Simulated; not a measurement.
MgZnS2: results and run times by method

The system is a crystal of composition MgZnS2. A run at the HSE06 level (4 atoms, 4×4×4 k mesh) finished in 49 s, on 4 threads of an Intel Xeon Platinum 8375C (Ice Lake). Every run below took under a minute.

Cell: 4 atoms, space group R3m, edges of 6.780 Å, angles of 33.5°, 21.10 Å³ per atom. Single points with forces and stress, computed with an electronic-structure code. Settings: no spin polarisation. Each run used 4 threads of an Intel Xeon Platinum 8375C (Ice Lake).

Method  Basis        k mesh  Gap (eV)  Pressure (GPa)  Largest force (eV/Å)  Wall time  Notes
r²SCAN  PAW, 500 eV  6×6×6   3.03      0.0             0.002                 4.2 s
HSE06   PAW, 420 eV  4×4×4   3.65      0.8             0.094                 49 s       also fields on a grid

No cost ratio is given, since the runs differ in settings.

The HSE06 run was launched with:
    dft run input.yaml --threads 4 --pin off --max-ram 3686MiB --backend cpu --events-out ev --progress --plain --runs-dir out

Times are wall-clock times, each measured once on a shared host, where other jobs can slow it. The times of the program are those of a development build of December 2026. Gaps are read on the k mesh, which can miss the band edges. Results belong to these settings; their convergence is not shown here.
